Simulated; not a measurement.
C3H8BF2N at 11 levels of theory: results, times and hardware

C3H8BF2N (SMILES CCN(C)B(F)F) has 15 atoms, and is taken here as neutral and with spin multiplicity 1. A run at the CCSD(T)/def2-SVP level (138 basis functions) needed 29 s, on 4 threads of an Arm Neoverse V1. Every run below took under a minute.

Neighbour distances include: B–F 1.33 to 1.34 Å, C–N 1.45 Å, C–C 1.51 Å, B–N 1.40 Å. Single points, computed with an electronic-structure code. Hardware for each run: 4 threads of an Arm Neoverse V1.

Method        Basis                       Energy (hartree)  Correlation energy (hartree)  HOMO–LUMO gap (eV)  Dipole (D)  Wall time  Notes
BLYP-D4       def2-TZVPP (329 functions)  −398.65710        –                             5.89                –           3.5 s
revPBE-D4     def2-TZVPP (329 functions)  −398.64593        –                             6.04                –           3.5 s
B97M-V        def2-TZVPP (329 functions)  −398.68542        –                             6.54                –           15 s
r²SCAN-D4     def2-TZVPP (329 functions)  −398.55074        –                             6.93                2.65        8.0 s      also forces
CAM-B3LYP-D4  def2-TZVPP (329 functions)  −398.61206        –                             10.25               –           6.0 s
HSE06-D4      def2-TZVPP (329 functions)  −398.30377        –                             7.37                –           5.5 s
PBE0-D4       def2-TZVPP (329 functions)  −398.32440        –                             8.14                –           5.5 s
B2PLYP        def2-TZVPP (329 functions)  −398.46681        –                             –                   –           11 s       7 frozen orbitals
MP2           def2-TZVPP (329 functions)  −397.92998        −1.32322                      –                   –           7.0 s      7 frozen orbitals
RPA@PBE       def2-TZVPP (329 functions)  −398.63324        −2.10110                      –                   –           11 s       7 frozen orbitals
CCSD(T)       def2-SVP (138 functions)    −397.26739        −1.12834                      –                   –           29 s       7 frozen orbitals

At the same numerical settings on the same kind of machine, B2PLYP/def2-TZVPP took about 3.0 times as long as BLYP-D4/def2-TZVPP, MP2/def2-TZVPP about 2.0 times and RPA@PBE/def2-TZVPP about 3.1 times. No ratio to BLYP-D4/def2-TZVPP is drawn for r²SCAN-D4/def2-TZVPP or CCSD(T)/def2-SVP, since the runs differ in settings.

The CCSD(T)/def2-SVP run was launched with:
    dft run in.yaml --threads 4 --pin off --events-out ev --progress --plain --max-ram 11315MiB

Each time is the wall time of a single run on a host shared with other jobs, which makes it rough. The times of the program are those of a development build of December 2026. Unless noted, its times include a search for a lower state from other starts. The results hold for the settings shown, and need not be converged.
